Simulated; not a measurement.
C5H5OPS at 3 levels of theory: results, times and hardware

C5H5OPS (SMILES Oc1ccpc(S)c1) has 13 atoms, and is taken here as neutral and with spin multiplicity 1. A run at the CCSD(T)/def2-SVP level (145 basis functions) needed 43 s, on 2 threads of an Arm Neoverse V2. Every run below took under a minute.

Neighbour distances include: C–S 1.78 Å, C–P 1.74 to 1.78 Å, C–O 1.36 Å, C–C 1.39 to 1.40 Å. Single points, computed with an electronic-structure code. Each one ran with 2 threads of an Arm Neoverse V2.

Method   Basis                       Energy (hartree)  Correlation energy (hartree)  Wall time  Notes
MP2      def2-TZVPP (340 functions)  −1006.82746       −1.34728                      18 s       16 frozen orbitals
CCSD(T)  def2-SVP (145 functions)    −1006.09844       −1.17864                      43 s       16 frozen orbitals

No ratio is drawn from the two times, since the runs differ in settings.

Another geometry was used too. Neighbour distances include: C–S 1.77 Å, C–P 1.73 to 1.75 Å, C–O 1.36 Å, C–C 1.38 to 1.39 Å. Single point, computed with an electronic-structure code. Settings: def2-SVP (145 functions); no search from other starts. r²SCAN-D4 took 3.3 s on 2 threads of an Arm Neoverse V2. Result: energy −1007.67133 hartree, HOMO–LUMO gap 3.62 eV.

The CCSD(T)/def2-SVP run was launched with:
    dft run input.yaml --threads 2 --pin off --max-ram 5220MiB --events-out events.jsonl --progress --plain --runs-dir runs

Times are wall-clock times, each measured once on a host shared with other jobs, which makes it rough. The times of the program are those of a development build of December 2026. Unless noted, its times include a search for a lower state from other starts. The results hold for the settings shown, and need not be converged.
